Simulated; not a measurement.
# What PBE and CCSD(T) cost for GaH5Se

GaH5Se has 7 atoms, and is taken here as neutral and with spin multiplicity 1. A run at the CCSD(T)/def2-TZVPP level (166 basis functions) needed 43 s, on 2 threads of an Arm Neoverse V2. Every run below took under a minute.

Neighbour distances: Ga–Se 2.33 Å, Se–H 1.47 Å, Ga–H 1.56 Å, H–H 0.75 Å. No bond of normal length joins GaH3Se and H2, which come within 2.73 Å. Single points, computed with an electronic-structure code. Each one ran with 2 threads of an Arm Neoverse V2.

| Method | Basis | Energy (hartree) | Correlation energy (hartree) | HOMO–LUMO gap (eV) | Wall time | Notes |
| --- | --- | --- | --- | --- | --- | --- |
| LDA | def2-TZVPP (166 functions) | −4322.89455 | – | – | 0.85 s |  |
| PBE-D4 | def2-TZVPP (166 functions) | −4328.74478 | – | – | 1.4 s |  |
| B97M-V | def2-TZVPP (166 functions) | −4328.60316 | – | – | 8.5 s |  |
| r²SCAN-D4 | def2-TZVPP (166 functions) | −4329.38403 | – | – | 3.1 s |  |
| B3LYP-D4 | def2-TZVPP (166 functions) | −4329.51156 | – | – | 2.4 s |  |
| PBE0-D4 | def2-TZVPP (166 functions) | −4328.86656 | – | 6.01 | 2.4 s |  |
| ωB97M-V | def2-TZVPP (166 functions) | −4329.14542 | – | – | 8.0 s |  |
| PBE-QIDH | def2-TZVPP (166 functions) | −4328.21100 | – | – | 4.1 s | 18 frozen orbitals |
| MP2 | def2-QZVPP (328 functions) | −4327.18249 | −1.09494 | – | 14 s | 18 frozen orbitals |
| RPA@PBE | def2-TZVPP (166 functions) | −4326.82973 | −0.88213 | – | 3.1 s | 18 frozen orbitals |
| CCSD(T) | def2-TZVPP (166 functions) | −4326.58214 | −0.58319 | – | 43 s | 18 frozen orbitals |

With matching settings and hardware, PBE-QIDH/def2-TZVPP took about 2.8 times as long as PBE-D4/def2-TZVPP, RPA@PBE/def2-TZVPP about 2.1 times and CCSD(T)/def2-TZVPP about 30 times. No ratio to PBE-D4/def2-TZVPP is drawn for MP2/def2-QZVPP, since the runs differ in settings.

The CCSD(T)/def2-TZVPP run was launched with `dft run in.yaml --threads 2 --pin off --events-out ev --progress --plain --max-ram 4352MiB`.

Times are wall-clock times, each measured once on a host shared with other jobs, which makes it rough. The times of the program are those of a development build of December 2026. Unless noted, its times include a search for a lower state from other starts. Results belong to these settings; their convergence is not shown here.
